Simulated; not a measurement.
# C2H2Ga2: results and run times by method

C2H2Ga2 has 6 atoms, and is taken here as neutral and with spin multiplicity 3, which need not be its ground state. A run at the PBE0/def2-TZVPD level (200 basis functions) finished in 56 s, on 2 threads of an Arm Neoverse V1.

Neighbour distances: Ga–C 2.02 to 2.04 Å, C–C 1.36 Å, C–H 1.11 to 1.12 Å. Single point, run with an electronic-structure code. Settings: def2-TZVPD (200 functions); unrestricted. PBE0 took 56 s on 2 threads of an Arm Neoverse V1. Result: energy −3926.42151 hartree.

Another geometry was used too. Neighbour distances: Ga–C 2.14 Å, C–C 1.35 Å, C–H 1.12 Å. Single point, run with an electronic-structure code. Settings: def2-SVP (102 functions); unrestricted; no search from other starts. r²SCAN-D4 took 6.0 s on 2 threads of an Arm Neoverse V1. Result: energy −3926.36389 hartree.

The PBE0/def2-TZVPD run was launched with `dft run input.yaml --threads 2 --pin off --max-ram 4350MiB --events-out events.jsonl --progress --plain --runs-dir runs`.

Times are wall-clock times, each measured once on a host shared with other jobs, which makes it rough. The program was a development build of December 2026, and later builds may differ in speed. Unless noted, its times include a search for a lower state from other starts. The results hold for the settings shown, and need not be converged.
